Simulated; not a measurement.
# What PBE and CCSDT(Q) cost for GeH2Cl

GeH2Cl has 4 atoms, and is taken here as neutral and with spin multiplicity 6, which need not be its ground state. A run at the CCSDT(Q)/cc-pVDZ level (55 basis functions) finished in 71 s, on 1 thread of an Arm Neoverse V1. Every run below took under five minutes.

Neighbour distances: Ge–Cl 2.21 Å. No bond of normal length joins GeCl, H and H, which come within 0.81 Å. Single points, run with an electronic-structure code.

| Method | Basis | Energy (hartree) | Correlation energy (hartree) | Wall time | Hardware | Notes |
| --- | --- | --- | --- | --- | --- | --- |
| PBE | cc-pVDZ (55 functions) | −2537.40546 | – | 8.0 s | 1 thread, Arm Neoverse V1 | unrestricted |
| revPBE | cc-pVDZ (55 functions) | −2537.67432 | – | 8.5 s | 1 thread, Arm Neoverse V1 | unrestricted |
| r²SCAN | cc-pVDZ (55 functions) | −2537.87666 | – | 32 s | 1 thread, Arm Neoverse V1 | unrestricted |
| HF | cc-pVDZ (55 functions) | −2535.59493 | – | 5.5 s | 1 thread, Arm Neoverse V1 | unrestricted |
| B3LYP | cc-pVDZ (55 functions) | −2537.96677 | – | 6.0 s | 1 thread, Arm Neoverse V1 | unrestricted |
| PBE0 | cc-pVDZ (55 functions) | −2537.50182 | – | 6.5 s | 1 thread, Arm Neoverse V1 | unrestricted |
| ωB97M-V | cc-pVDZ (55 functions) | −2537.75370 | – | 35 s | 1 thread, Arm Neoverse V1 | unrestricted |
| B2PLYP | cc-pVDZ (55 functions) | −2537.33711 | – | 9.0 s | 1 thread, Arm Neoverse V1 | 19 frozen orbitals; unrestricted |
| MP2 | cc-pVDZ (55 functions) | −2535.77412 | −0.18672 | 14 s | 1 thread, Arm Neoverse V1 | 19 frozen orbitals; restricted open-shell |
| RPA@PBE | cc-pVDZ (55 functions) | −2535.91892 | −0.35604 | 15 s | 1 thread, Arm Neoverse V1 | 19 frozen orbitals; unrestricted |
| BCCD | cc-pVDZ (55 functions) | −2535.80677 | −0.21184 | 26 s | 1 thread, Arm Neoverse V1 | 19 frozen orbitals; unrestricted |
| CCSD(T) | cc-pVDZ (55 functions) | −2535.81040 | −0.21547 | 26 s | 1 thread, Arm Neoverse V1 | 19 frozen orbitals; unrestricted |
| CCSD(T) | cc-pVTZ (105 functions) | −2535.98564 | −0.29430 | 11 s | 1 × NVIDIA H100 + 2 threads, AMD EPYC 7R13 (Zen 3) | 19 frozen orbitals; unrestricted; also forces |
| CCSDT(Q) | cc-pVDZ (55 functions) | −2535.81134 | −0.21641 | 71 s | 1 thread, Arm Neoverse V1 | 19 frozen orbitals; unrestricted |
| CCSDTQ | STO-3G (29 functions) | −2506.99111 | −0.02431 | 16 s | 1 thread, Arm Neoverse V1 | 19 frozen orbitals; unrestricted |

No ratio to PBE/cc-pVDZ is drawn for the higher levels, because of different hardware or settings or searches for a lower state. CCSDT(Q)/cc-pVDZ lies 0.94 millihartree below CCSD(T)/cc-pVDZ.

The CCSDT(Q)/cc-pVDZ run was launched with `dft run in.yaml --threads 1 --pin off --events-out ev --progress --plain --max-ram 2393MiB`.

Times are wall-clock times, each measured once on a shared host, where other jobs can slow it. Other jobs may have used the GPU too. The program was a development build of December 2026, and later builds may differ in speed. Unless noted, its times include a search for a lower state from other starts. The results hold for the settings shown, and need not be converged.
